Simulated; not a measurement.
# What PBE and CCSD(T) cost for Ag2H2

Ag2H2 has 4 atoms, and is taken here as neutral and with spin multiplicity 3, which need not be its ground state. A run at the CCSD(T)/def2-TZVPP level (140 basis functions) took 46 s, on 4 threads of an Arm Neoverse V2, building on an earlier run. Every run below took under a minute.

Neighbour distances: Ag–Ag 2.76 Å, Ag–H 1.83 Å. Single points, run with an electronic-structure code. Settings: unrestricted; no search from other starts; core potential; started from an earlier run. Hardware for each run: 4 threads of an Arm Neoverse V2.

| Method | Basis | Energy (hartree) | Correlation energy (hartree) | Wall time | Notes |
| --- | --- | --- | --- | --- | --- |
| LDA | def2-TZVP (92 functions) | −294.57764 | – | 0.50 s |  |
| PBE-D4 | def2-TZVP (92 functions) | −295.13085 | – | 0.90 s |  |
| r²SCAN-D4 | def2-TZVP (92 functions) | −295.20286 | – | 2.3 s |  |
| HF | def2-TZVP (92 functions) | −293.26798 | – | 0.65 s |  |
| BHLYP-D4 | def2-TZVP (92 functions) | −294.88398 | – | 1.4 s |  |
| CAM-B3LYP-D4 | def2-TZVP (92 functions) | −295.01936 | – | 1.1 s |  |
| LC-ωPBE | def2-TZVP (92 functions) | −295.12045 | – | 2.5 s |  |
| MP2 | def2-TZVP (92 functions) | −294.27338 | −1.00540 | 0.75 s | no frozen orbitals |
| RPA@PBE | def2-TZVP (92 functions) | −294.56429 | −1.34363 | 1.6 s | no frozen orbitals |
| CCSD(T) | def2-TZVPP (140 functions) | −294.66050 | −1.39012 | 46 s | no frozen orbitals |

No ratio to PBE-D4/def2-TZVP is drawn for the higher levels, because of different settings or a start from an earlier run.

The CCSD(T)/def2-TZVPP run was launched with `dft run in.yaml --threads 4 --pin off --events-out ev --progress --plain --max-ram 3916MiB`.

Times are wall-clock times, each measured once on a host shared with other jobs, which makes it rough. The times of the program are those of a development build of December 2026. The results hold for the settings shown, and need not be converged.
